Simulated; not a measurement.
How long does CCSD(T) take for Ti3H?

Ti3H has 4 atoms, and is taken here with a charge of +1 and with spin multiplicity 1. A run at the CCSD(T)/def2-TZVPP level (206 basis functions) finished in 4.6 min, on 4 threads of an Intel Xeon Platinum 8175M (Skylake), building on an earlier run. Every run below took under five minutes.

Neighbour distances: Ti–Ti 1.88 to 2.91 Å, Ti–H 1.70 Å. Single points, computed with an electronic-structure code. Settings: no search from other starts; started from an earlier run. Each one ran with 4 threads of an Intel Xeon Platinum 8175M (Skylake).

Method     Basis                       Energy (hartree)  Correlation energy (hartree)  HOMO–LUMO gap (eV)  Wall time  Notes
PBE-D4     def2-TZVP (141 functions)   −2547.91168       –                             0.54                3.3 s      also forces
B97M-V     def2-TZVP (141 functions)   −2547.87269       –                             0.78                10 s
r²SCAN-D4  def2-TZVP (141 functions)   −2548.43713       –                             0.75                5.5 s
B3LYP-D4   def2-TZVP (141 functions)   −2548.57037       –                             2.23                4.3 s
PBE0-D4    def2-TZVP (141 functions)   −2547.89780       –                             2.66                3.8 s
CCSD(T)    def2-TZVPP (206 functions)  −2546.64173       −1.43811                      –                   4.6 min    15 frozen orbitals

No ratio to PBE-D4/def2-TZVP is drawn for the higher levels, since the runs differ in settings. The T1 diagnostic reaches 0.069, so coupled cluster is less dependable here than usual.

The CCSD(T)/def2-TZVPP run was launched with:
    dft run in.yaml --threads 4 --pin off --events-out ev --progress --plain --max-ram 3916MiB

Times are wall-clock times, each measured once on a host shared with other jobs, which makes it rough. The program was a development build of December 2026, and later builds may differ in speed. The results hold for the settings shown, and need not be converged.
